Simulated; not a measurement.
# B3PbO at 7 levels of theory: results, times and hardware

B3PbO has 5 atoms, and is taken here with a charge of −1 and with spin multiplicity 1. A run at the PBE0-D4/def2-SVPD level (115 basis functions) needed 1.5 s, on 4 threads of an Intel Xeon Platinum 8259CL (Cascade Lake). Every run below took under a minute.

Neighbour distances: B–Pb 2.14 to 2.56 Å, B–O 1.22 Å, B–B 1.51 to 1.62 Å. Single points, run with an electronic-structure code. Settings: core potential. Each one ran with 4 threads of an Intel Xeon Platinum 8259CL (Cascade Lake).

| Method | Basis | Energy (hartree) | Wall time | Notes |
| --- | --- | --- | --- | --- |
| LDA | def2-TZVPPD | −341.14373 | 1.9 s |  |
| PBE-D4 | def2-TZVPPD | −342.59709 | 3.0 s |  |
| r²SCAN-D4 | def2-TZVPPD | −342.75398 | 5.0 s |  |
| B3LYP-D4 | def2-TZVPPD | −342.83634 | 4.2 s |  |
| PBE0-D4 | def2-SVPD (115 functions) | −342.39616 | 1.5 s |  |
| ωB97M-V | def2-TZVPPD | −342.61986 | 11 s |  |
| B2PLYP | def2-TZVPPD | −342.40794 | 12 s | 8 frozen orbitals |

With matching settings and hardware, r²SCAN-D4/def2-TZVPPD took about 1.6 times as long as PBE-D4/def2-TZVPPD, ωB97M-V/def2-TZVPPD about 3.6 times and B2PLYP/def2-TZVPPD about 3.9 times. No ratio to PBE-D4/def2-TZVPPD is drawn for PBE0-D4/def2-SVPD, since the runs differ in settings.

The PBE0-D4/def2-SVPD run was launched with `dft run input.yaml --threads 4 --pin off --max-ram 10240MiB --backend cpu --events-out ev --progress --plain --runs-dir out`.

Times are wall-clock times, each measured once on a shared host, where other jobs can slow it. The program was a development build of December 2026, and later builds may differ in speed. Unless noted, its times include a search for a lower state from other starts. Results belong to these settings; their convergence is not shown here.
